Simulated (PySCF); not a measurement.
What TPSSh and M06 cost for GeH2F3

GeH2F3 (SMILES [F][GeH2-]([F])[F]) has 6 atoms, and is taken here with a charge of −1 and with spin multiplicity 1. A run at the M06/def2-TZVPP level (169 basis functions) finished in 5.0 s in PySCF, on 1 thread of an Arm Neoverse V1. Every run below took under ten seconds.

Neighbour distances: Ge–F 1.78 to 1.88 Å, Ge–H 1.54 Å. Single points, computed with PySCF 2.14.0 (with in-house routines). Settings: density fitting. Each run used 1 thread of an Arm Neoverse V1.

Method        Basis                         Energy (hartree)  HOMO–LUMO gap (eV)  Wall time
M06           def2-TZVPP (169 functions)    −2377.88067       9.23                5.0 s
TPSSh-D3(BJ)  pcseg-1 (79 functions)        −2377.54563       8.07                3.6 s
ωB97X-D3(BJ)  ma-def2-TZVP (169 functions)  −2378.01637       11.27               6.2 s

No ratio to M06/def2-TZVPP is drawn for TPSSh-D3(BJ)/pcseg-1 or ωB97X-D3(BJ)/ma-def2-TZVP, since the runs differ in settings.

Each time is the wall time of a single run on a shared host, where other jobs can slow it. Results belong to these settings; their convergence is not shown here.
